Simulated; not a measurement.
# What HF and r²SCAN cost for CH5Ge2N

CH5Ge2N (SMILES [CH3][Ge]#[Ge][NH2]) has 9 atoms, and is taken here as neutral and with spin multiplicity 1. A run at the r²SCAN-D4/def2-SVP level (117 basis functions) needed 4.2 s, on 2 threads of an Intel Xeon at 2.5 GHz (Skylake/Cascade Lake).

Neighbour distances include: Ge–Ge 2.57 Å, Ge–N 1.82 Å, Ge–C 2.04 Å, N–H 1.01 Å. Single points, run with an electronic-structure code. Hardware for each run: 2 threads of an Intel Xeon at 2.5 GHz (Skylake/Cascade Lake).
- r²SCAN-D4 (def2-SVP, 117 functions; no search from other starts): 4.2 s; energy −4249.18072 hartree, HOMO–LUMO gap 1.05 eV
- HF (STO-3G, 51 functions): 1.0 s; energy −4197.49916 hartree

No ratio is drawn from the two times, since the runs differ in settings.

The r²SCAN-D4/def2-SVP run was launched with `dft run input.yaml --threads 2 --pin off --max-ram 4350MiB --events-out events.jsonl --progress --plain --runs-dir runs`.

Each time is the wall time of a single run on a host shared with other jobs, which makes it rough. The times of the program are those of a development build of December 2026. Unless noted, its times include a search for a lower state from other starts. Results belong to these settings; their convergence is not shown here.
